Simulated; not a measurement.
# The cost of calculations on C3H4N

C3H4N has 8 atoms, and is taken here with a charge of −1 and with spin multiplicity 1. A run at the CCSD(T)/def2-TZVPPD level (216 basis functions) needed 1.9 min, on 2 threads of an Arm Neoverse V1.

Neighbour distances: C–N 1.48 to 1.49 Å, C–C 1.37 to 1.50 Å, N–H 1.02 Å, C–H 1.09 to 1.11 Å. Single points, computed with an electronic-structure code. Settings: def2-TZVPPD (216 functions). Each one ran with 2 threads of an Arm Neoverse V1.

| Method | Energy (hartree) | Correlation energy (hartree) | HOMO–LUMO gap (eV) | Wall time | Notes |
| --- | --- | --- | --- | --- | --- |
| PBE-D4 | −171.21202 | – | – | 2.5 s |  |
| r²SCAN-D4 | −171.31724 | – | – | 6.5 s |  |
| B3LYP-D4 | −171.43538 | – | – | 4.0 s |  |
| PBE0-D4 | −171.21895 | – | 3.76 | 3.5 s |  |
| ωB97M-V | −171.35254 | – | – | 12 s |  |
| CCSD(T) | −171.05769 | −0.76534 | – | 1.9 min | 4 frozen orbitals |

At the same numerical settings on the same kind of machine, r²SCAN-D4 took about 2.6 times as long as PBE-D4, ωB97M-V about 4.6 times and CCSD(T) about 44 times. The highest filled level lies above zero in at least one run, where the extra charge is then held only by the finite basis.

The CCSD(T) run was launched with `dft run in.yaml --threads 2 --pin off --events-out ev --progress --plain --max-ram 4352MiB`.

Times are wall-clock times, each measured once on a host shared with other jobs, which makes it rough. The times of the program are those of a development build of December 2026. Unless noted, its times include a search for a lower state from other starts. Results belong to these settings; their convergence is not shown here.
